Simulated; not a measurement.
What PBE and HSE06 cost for Ga27As27H

The system is a supercell of composition Ga27As27H with a charge of +1 per cell. A run at the HSE06 level (55 atoms, 1×1×1 shifted k mesh) needed 35 s, on one NVIDIA H100 GPU and 2 threads of an AMD EPYC 7R13 (Zen 3), building on an earlier run. Every run below took under a minute.

Cell: 55 atoms, edges of 12.017 Å, angles of 60°, 22.31 Å³ per atom. Single points with forces, computed with an electronic-structure code. Settings: no spin polarisation. Each one ran with one NVIDIA H100 GPU and 2 threads of an AMD EPYC 7R13 (Zen 3).

Method  Basis                         k mesh         Gap (eV)  Largest force (eV/Å)  Wall time  Notes
PBE     PAW (an earlier set), 420 eV  2×2×2 shifted  1.05      0.031                 14 s       started from an earlier run; also populations and analysis of states
r²SCAN  PAW (an earlier set), 500 eV  2×2×2 shifted  1.34      0.274                 5.0 s
HSE06   PAW (an earlier set), 420 eV  1×1×1 shifted  –         0.561                 35 s       started from an earlier run; also populations and analysis of states

No ratio to PBE is drawn for r²SCAN or HSE06, since the runs differ in settings. At one k point in this cell, the results of HSE06 may be off.

Each time is the wall time of a single run on a host shared with other jobs, which makes it rough. Other jobs may have used the GPU too. The times of the program are those of a development build of December 2026. Gaps lie between the cell's highest filled and lowest empty level on the k mesh. The results hold for the settings shown, and need not be converged.
